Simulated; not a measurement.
# What HF and r²SCAN cost for GeH3SeF

GeH3SeF has 6 atoms, and is taken here as neutral and with spin multiplicity 1. A run at the r²SCAN-D4/def2-SVP level (93 basis functions) took 1.3 s, on 2 threads of an Arm Neoverse V2. Every run below took under ten seconds.

Neighbour distances: Ge–Se 2.41 Å, Ge–F 1.82 Å, Se–H 1.43 Å. No bond of normal length joins GeHSeF, H and H, which come within 0.80 Å. Single points, run with an electronic-structure code. Each one ran with 2 threads of an Arm Neoverse V2.

| Method | Basis | Energy (hartree) | Wall time | Notes |
| --- | --- | --- | --- | --- |
| r²SCAN-D4 | def2-SVP (93 functions) | −4579.53903 | 1.3 s | no search from other starts |
| HF | STO-3G (44 functions) | −4525.03645 | 0.18 s |  |

No cost ratio is given, since the runs differ in settings.

The r²SCAN-D4/def2-SVP run was launched with `dft run input.yaml --threads 2 --pin off --max-ram 4350MiB --events-out events.jsonl --progress --plain --runs-dir runs`.

Each time is the wall time of a single run on a host shared with other jobs, which makes it rough. The program was a development build of December 2026, and later builds may differ in speed. Unless noted, its times include a search for a lower state from other starts. Results belong to these settings; their convergence is not shown here.
